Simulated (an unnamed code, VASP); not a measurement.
# Rb2PdH4: results and run times by method

The system is a crystal of composition Rb2PdH4. A run at the HSE06 level (14 atoms, 4×4×4 k mesh) finished in 5.6 min in the unnamed code, on 4 threads of an Intel Xeon Platinum 8375C (Ice Lake).

Cell: 14 atoms, space group P4_2/mnm, edges of 5.868, 5.868 and 8.558 Å, angles of 90°, 21.05 Å³ per atom. Single points with forces, stress, DOS, Bader charges, populations and fields on a grid, computed with the unnamed code. Settings: no spin polarisation. Hardware for each run: 4 threads of an Intel Xeon Platinum 8375C (Ice Lake).
- r²SCAN (plane waves to 500 eV with PAW (an earlier set); 6×6×4 mesh; also bands on a path): 67 s; gap 3.30 eV, pressure 0.0 GPa, largest force 0.003 eV/Å
- HSE06 (plane waves to 420 eV with PAW (an earlier set); 4×4×4 mesh; also bands on a path): 5.6 min; gap 4.32 eV, pressure 0.2 GPa, largest force 0.027 eV/Å
- PBE0 (plane waves to 420 eV with PAW (an earlier set); 4×4×4 mesh): 2.6 min; gap 5.07 eV, pressure 0.2 GPa, largest force 0.019 eV/Å

No ratio to r²SCAN is drawn for HSE06 or PBE0, since the runs differ in settings.

Another cell: 14 atoms, space group P4_2/mnm, edges of 5.827, 5.827 and 8.495 Å, angles of 90°, 20.60 Å³ per atom. Single points with forces and stress, run with VASP 6.6.1. Settings: a 5×5×4 k mesh; no spin polarisation. Each run used 1 MPI rank on an Intel Xeon Platinum 8488C (Sapphire Rapids).
- PBE (plane waves to 500 eV with PAW (H, Pd, Rb_sv)): gap 3.06 eV, pressure 0.8 GPa, largest force 0.001 eV/Å
- r²SCAN (plane waves to 520 eV with PAW (H, Pd, Rb_sv); also field gradients): gap 3.26 eV, pressure 0.1 GPa, largest force 0.106 eV/Å

Starting cell: 14 atoms, space group P4_2/mnm, edges of 5.827, 5.827 and 8.495 Å, angles of 90°, 20.60 Å³ per atom. Relaxation of cell and atoms, run with the unnamed code. Settings: plane waves to 500 eV with PAW (an earlier set); a 6×6×4 k mesh; no spin polarisation. r²SCAN took 56 s on 4 threads of an Intel Xeon Platinum 8375C (Ice Lake). Result: relaxed volume 21.05 Å³/atom, gap 3.30 eV.

The HSE06 run was launched with `dft run input.yaml --threads 4 --pin off --max-ram 10240MiB --backend cpu --events-out ev --progress --plain --runs-dir out`.

Each time is the wall time of a single run on a host shared with other jobs, which makes it rough. The unnamed code was a development build of December 2026, and later builds may differ in speed. Gaps are read on the k mesh, which can miss the band edges. The results hold for the settings shown, and need not be converged.
